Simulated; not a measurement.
# C5H5F: results and run times by method

C5H5F (SMILES C=C1C=C(F)C1) has 11 atoms, and is taken here as neutral and with spin multiplicity 1. A run at the CCSD(T)/def2-SVP level (109 basis functions) took 11 s, on 2 threads of an Intel Xeon at 2.7 GHz. Every run below took under a minute.

Neighbour distances: C–F 1.32 Å, C–C 1.34 to 1.55 Å, C–H 1.09 to 1.10 Å. Single points, computed with an electronic-structure code. Each one ran with 2 threads of an Intel Xeon at 2.7 GHz.
- MP2 (def2-TZVPP, 256 functions; 6 frozen orbitals): 8.7 s; energy −292.75650 hartree, correlation energy −1.03890 hartree
- CCSD(T) (def2-SVP, 109 functions; 6 frozen orbitals): 11 s; energy −292.29078 hartree, correlation energy −0.91174 hartree

No ratio is drawn from the two times, since the runs differ in settings.

Another geometry was used too. Neighbour distances: C–F 1.33 Å, C–C 1.32 to 1.53 Å, C–H 1.07 to 1.09 Å. Single point, run with an electronic-structure code. Settings: def2-SVP (109 functions); no search from other starts. r²SCAN-D4 took 2.0 s on 2 threads of an Intel Xeon at 2.7 GHz. Result: energy −292.91902 hartree.

The CCSD(T)/def2-SVP run was launched with `dft run input.yaml --threads 2 --pin off --max-ram 4350MiB --events-out events.jsonl --progress --plain --runs-dir runs`.

Times are wall-clock times, each measured once on a shared host, where other jobs can slow it. The program was a development build of December 2026, and later builds may differ in speed. Unless noted, its times include a search for a lower state from other starts. Results belong to these settings; their convergence is not shown here.
